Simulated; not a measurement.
CH2OSi at 6 levels of theory: results, times and hardware

CH2OSi has 5 atoms, and is taken here as neutral and with spin multiplicity 1. A run at the CCSD(T)/def2-TZVPP level (132 basis functions) finished in 8.5 s, on 2 threads of an Arm Neoverse V1. Every run below took under ten seconds.

Neighbour distances: Si–O 1.51 Å, Si–C 1.68 Å, C–H 1.08 Å. Single points, computed with an electronic-structure code. Settings: def2-TZVPP (132 functions). Each one ran with 2 threads of an Arm Neoverse V1.

Method     Energy (hartree)  Correlation energy (hartree)  HOMO–LUMO gap (eV)  Wall time  Notes
PBE-D4     −403.74809        –                             –                   0.96 s
r²SCAN-D4  −403.93295        –                             –                   2.4 s
B3LYP-D4   −404.04615        –                             –                   1.3 s
PBE0-D4    −403.76640        –                             4.97                1.2 s
ωB97M-V    −403.96216        –                             –                   4.2 s
CCSD(T)    −403.35688        −0.54851                      –                   8.5 s      7 frozen orbitals

At the same numerical settings on the same kind of machine, ωB97M-V took about 1.8 times as long as r²SCAN-D4, and CCSD(T) about 3.6 times.

The CCSD(T) run was launched with:
    dft run in.yaml --threads 2 --pin off --events-out ev --progress --plain --max-ram 4352MiB

Each time is the wall time of a single run on a shared host, where other jobs can slow it. The program was a development build of December 2026, and later builds may differ in speed. Unless noted, its times include a search for a lower state from other starts. Results belong to these settings; their convergence is not shown here.
